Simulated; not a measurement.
# The cost of calculations on SnSbNHF

SnSbNHF has 5 atoms, and is taken here as neutral and with spin multiplicity 1. A run at the r²SCAN-D4/def2-SVP level (85 basis functions) needed 2.8 s, on 1 thread of an Intel Xeon Platinum 8259CL (Cascade Lake).

Neighbour distances: Sn–Sb 3.16 Å, Sn–F 2.06 Å, Sb–N 1.79 Å, Sn–N 2.39 Å. No bond of normal length joins SnSbNF and H, which come within 2.16 Å. Single points, computed with an electronic-structure code. Each one ran with 1 thread of an Intel Xeon Platinum 8259CL (Cascade Lake).

| Method | Basis | Energy (hartree) | HOMO–LUMO gap (eV) | Wall time | Notes |
| --- | --- | --- | --- | --- | --- |
| r²SCAN-D4 | def2-SVP (85 functions) | −609.67673 | 2.74 | 2.8 s | no search from other starts; core potential |
| HF | STO-3G (65 functions) | −12366.84438 | – | 2.2 s |  |

No ratio is drawn from the two times, since the runs differ in settings.

The r²SCAN-D4/def2-SVP run was launched with `dft run input.yaml --threads 1 --pin off --max-ram 2610MiB --events-out events.jsonl --progress --plain --runs-dir runs`.

Times are wall-clock times, each measured once on a host shared with other jobs, which makes it rough. The times of the program are those of a development build of December 2026. Unless noted, its times include a search for a lower state from other starts. Results belong to these settings; their convergence is not shown here.
